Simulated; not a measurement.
TiNH3F4: results and run times by method

TiNH3F4 has 9 atoms, and is taken here as neutral and with spin multiplicity 1. A geometry optimisation at the PBE0-D4/def2-SVP level (116 basis functions) finished in 23 s, on 4 threads of an Arm Neoverse V1.

Neighbour distances at the start: Ti–F 1.72 to 1.79 Å, N–H 1.02 to 1.04 Å. No bond of normal length joins TiF4 and NH3, which come within 2.13 Å. Geometry optimisation, run with an electronic-structure code. Settings: def2-SVP (116 functions). PBE0-D4 took 23 s on 4 threads of an Arm Neoverse V1. Result: energy −1304.60613 hartree, dipole 5.26 D.

Neighbour distances at the start: Ti–F 1.71 to 1.79 Å, N–H 1.01 to 1.03 Å. No bond of normal length joins TiF4 and NH3, which come within 2.13 Å. Geometry optimisation, run with an electronic-structure code. Settings: def2-SVP (116 functions). HF took 23 s on 2 threads of an Intel Xeon Platinum 8488C (Sapphire Rapids). Result: energy −1302.16671 hartree, dipole 5.78 D.

The PBE0-D4 run was launched with:
    dft run input.yaml --threads 4 --pin off --max-ram 5120MiB --backend cpu --events-out ev --progress --plain --runs-dir out

Each time is the wall time of a single run on a shared host, where other jobs can slow it. The program was a development build of December 2026, and later builds may differ in speed. Unless noted, its times include a search for a lower state from other starts. The results hold for the settings shown, and need not be converged.
